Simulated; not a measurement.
# Timings for Hf16CO31: r²SCAN and HSE06

The system is a supercell of composition Hf16CO31 with a charge of −2 per cell. A run at the HSE06 level (48 atoms, 1×1×1 shifted k mesh) finished in 35 s, on one NVIDIA H100 GPU and 4 threads of an AMD EPYC 7R13 (Zen 3). Every run below took under a minute.

Cell: 48 atoms, edges of 10.192, 10.353 and 5.271 Å, angles of 90°, 99.6° and 90°, 11.42 Å³ per atom. Single points with forces, populations and analysis of states, run with an electronic-structure code. Settings: a 1×1×1 shifted k mesh; no spin polarisation; symmetry off. Each one ran with one NVIDIA H100 GPU and 4 threads of an AMD EPYC 7R13 (Zen 3).

| Method | Basis | Gap (eV) | Largest force (eV/Å) | Wall time |
| --- | --- | --- | --- | --- |
| r²SCAN | PAW, 500 eV | 3.25 | 0.177 | 12 s |
| HSE06 | PAW, 420 eV | 4.12 | 0.248 | 35 s |

No cost ratio is given, since the runs differ in settings. At one k point in this cell, the results of HSE06 may be off.

The HSE06 run was launched with `dft run in.yaml --threads 4 --pin off --max-ram 61750MiB --runs-dir r --events-out ev --progress --plain --backend cuda --devices 0, --max-vram 37GiB`.

Each time is the wall time of a single run on a shared host, where other jobs can slow it. Other jobs may have used the GPU too. The times of the program are those of a development build of December 2026. Gaps lie between the cell's highest filled and lowest empty level on the k mesh. The 1×1×1 mesh is coarse, and a denser one would cost more. Results belong to these settings; their convergence is not shown here.
